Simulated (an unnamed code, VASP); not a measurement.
# Timings for In4Ga4As8: HSE06 and more

The system is an interface cell of composition In4Ga4As8. A run at the HSE06 level (16 atoms, 4×4×1 k mesh) finished in 34 s in the unnamed code, on one NVIDIA H100 GPU and 4 threads of an AMD EPYC 7R13 (Zen 3).

Cell: 16 atoms, edges of 4.304, 4.304 and 22.633 Å, angles of 90°. Single points with forces, populations and analysis of states, run with the unnamed code. Settings: a 4×4×1 k mesh; no spin polarisation. Each one ran with one NVIDIA H100 GPU and 4 threads of an AMD EPYC 7R13 (Zen 3).
- r²SCAN (plane waves to 500 eV with PAW): 9.1 s; gap 0.01 eV, largest force 0.043 eV/Å
- HSE06 (plane waves to 420 eV with PAW): 34 s; gap 0.32 eV, largest force 0.009 eV/Å

No ratio is drawn from the two times, since the runs differ in settings.

Another structure of this composition: 16 atoms, edges of 6.570, 3.989 and 14.807 Å, angles of 90°. Single points with forces and stress, run with VASP 6.6.1. Settings: plane waves to 400 eV with PAW (As, Ga_d, In_d); no spin polarisation.
- PBEsol (4×6×2 mesh): no gap, largest force 0.010 eV/Å
- HSE06 (3×4×1 mesh; PRECFOCK = Fast; also fields on a grid): gap 0.68 eV, largest force 0.065 eV/Å

The HSE06 (unnamed code) run was launched with `dft run in.yaml --threads 4 --pin off --max-ram 42750MiB --runs-dir r --events-out ev --progress --plain --backend cuda --devices 0, --max-vram 37GiB`.

Each time is the wall time of a single run on a host shared with other jobs, which makes it rough. Other jobs may have used the GPU too. The times of the unnamed code are those of a development build of December 2026. Gaps lie between the cell's highest filled and lowest empty level on the k mesh. The results hold for the settings shown, and need not be converged.
